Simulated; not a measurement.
# How long does RPA@r²SCAN take for Pb3S8?

Pb3S8 has 11 atoms, and is taken here as neutral and with spin multiplicity 1. A run at the RPA@r²SCAN/def2-TZVPP level (486 basis functions) needed 2.9 min, on 4 threads of an Intel Xeon at 2.5 GHz. Every run below took under five minutes.

Neighbour distances: Pb–S 2.68 to 3.08 Å, S–S 2.06 to 2.22 Å. Single points, computed with an electronic-structure code. Settings: core potential. Each run used 4 threads of an Intel Xeon at 2.5 GHz.

| Method | Basis | Energy (hartree) | Correlation energy (hartree) | HOMO–LUMO gap (eV) | Dipole (D) | Wall time | Notes |
| --- | --- | --- | --- | --- | --- | --- | --- |
| PBE-D4 | def2-TZVP (446 functions) | −3763.41823 | – | 1.70 | 3.72 | 51 s | no search from other starts; started from an earlier run; also forces |
| B97M-V | def2-TZVP (446 functions) | −3763.78571 | – | 2.02 | – | 2.3 min | no search from other starts; started from an earlier run |
| r²SCAN-D4 | def2-TZVP (446 functions) | −3764.68229 | – | 1.97 | – | 80 s | no search from other starts; started from an earlier run |
| HF | def2-TZVP (446 functions) | −3756.08190 | – | 8.22 | – | 1.9 min | no search from other starts; started from an earlier run |
| PBE0-D4 | def2-TZVP (446 functions) | −3763.53153 | – | 3.36 | – | 2.0 min | no search from other starts; started from an earlier run |
| MP2 | def2-SVP (222 functions) | −3756.26870 | −1.31123 | – | – | 42 s | 52 frozen orbitals; no search from other starts; started from an earlier run |
| RPA@r²SCAN | def2-TZVPP (486 functions) | −3759.58276 | −3.63736 | – | – | 2.9 min | 52 frozen orbitals |

No ratio to PBE-D4/def2-TZVP is drawn for the higher levels, since the runs differ in settings.

The RPA@r²SCAN/def2-TZVPP run was launched with `dft run in.yaml --threads 4 --pin off --events-out ev --progress --plain --max-ram 6963MiB`.

Each time is the wall time of a single run on a shared host, where other jobs can slow it. The times of the program are those of a development build of December 2026. Unless noted, its times include a search for a lower state from other starts. The results hold for the settings shown, and need not be converged.
